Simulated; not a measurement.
# How long does HSE06 take for LaTlTe2?

The system is a crystal of composition LaTlTe2. A run at the HSE06 level (4 atoms, 4×4×4 k mesh) needed 10 min, on 2 threads of an Arm Neoverse N1.

Cell: 4 atoms, space group R-3m, edges of 8.548 Å, angles of 31.7°, 38.34 Å³ per atom. Single points with forces, stress and bands on a path, computed with an electronic-structure code. Settings: no spin polarisation. Each run used 2 threads of an Arm Neoverse N1.
- PBE (plane waves to 420 eV with PAW; 6×6×6 mesh; also fields on a grid): 24 s; gap 1.13 eV, pressure 0.1 GPa, largest force 0.025 eV/Å
- r²SCAN (plane waves to 500 eV with PAW; 6×6×6 mesh; also fields on a grid): 30 s; gap 1.38 eV, pressure 0.0 GPa, largest force 0.003 eV/Å
- HSE06 (plane waves to 420 eV with PAW; 4×4×4 mesh): 10 min; gap 1.48 eV, pressure −0.1 GPa, largest force 0.057 eV/Å
- PBE0 (plane waves to 420 eV with PAW; 4×4×4 mesh; also fields on a grid): 10 min; gap 2.10 eV, pressure −0.1 GPa, largest force 0.054 eV/Å

No ratio to PBE is drawn for r²SCAN, HSE06 or PBE0, since the runs differ in settings.

Starting cell: 4 atoms, space group R-3m, edges of 8.575 Å, angles of 31.7°, 38.63 Å³ per atom. Relaxations of cell and atoms, run with an electronic-structure code. Settings: a 6×6×6 k mesh; no spin polarisation. Each run used 2 threads of an Arm Neoverse N1.
- PBEsol (plane waves to 420 eV with PAW): 61 s; relaxed volume 36.06 Å³/atom, gap 0.82 eV
- r²SCAN (plane waves to 500 eV with PAW): 74 s; relaxed volume 38.34 Å³/atom, gap 1.38 eV

No cost ratio is given, since the runs differ in settings.

The HSE06 run was launched with `dft run input.yaml --threads 2 --pin off --max-ram 2211MiB --backend cpu --events-out ev --progress --plain --runs-dir out`.

Times are wall-clock times, each measured once on a shared host, where other jobs can slow it. The program was a development build of December 2026, and later builds may differ in speed. Gaps are read on the k mesh, which can miss the band edges. The results hold for the settings shown, and need not be converged.
